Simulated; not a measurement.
# CH7BClN: results and run times by method

CH7BClN has 11 atoms, and is taken here as neutral and with spin multiplicity 1. A geometry optimisation at the PBE0-D4/cc-pVDZ level (95 basis functions) needed 36 s, on 2 threads of an AMD EPYC 9R45 (Zen 5). Every run below took under a minute.

Neighbour distances at the start include: B–Cl 1.77 Å, B–C 1.56 Å, N–H 1.02 to 1.04 Å, C–H 1.10 to 1.11 Å. No bond of normal length joins CH4BCl and NH3, which come within 1.87 Å. Geometry optimisation, computed with an electronic-structure code. Settings: cc-pVDZ (95 functions). PBE0-D4 took 36 s on 2 threads of an AMD EPYC 9R45 (Zen 5). Result: energy −581.86441 hartree, dipole 1.60 D.

Neighbour distances at the start include: B–Cl 1.84 Å, B–C 1.55 Å, N–H 1.02 to 1.04 Å, C–H 1.10 to 1.11 Å. No bond of normal length joins CH4BCl and NH3, which come within 2.58 Å. Geometry optimisation, run with an electronic-structure code. Settings: def2-SVP (95 functions). r²SCAN-D4 took 27 s on 4 threads of an Arm Neoverse V1. Result: energy −581.85450 hartree, dipole 5.97 D.

The PBE0-D4/cc-pVDZ run was launched with `dft run input.yaml --threads 2 --pin off --max-ram 3072MiB --backend cpu --events-out ev --progress --plain --runs-dir out`.

Each time is the wall time of a single run on a shared host, where other jobs can slow it. The program was a development build of December 2026, and later builds may differ in speed. Unless noted, its times include a search for a lower state from other starts. The results hold for the settings shown, and need not be converged.
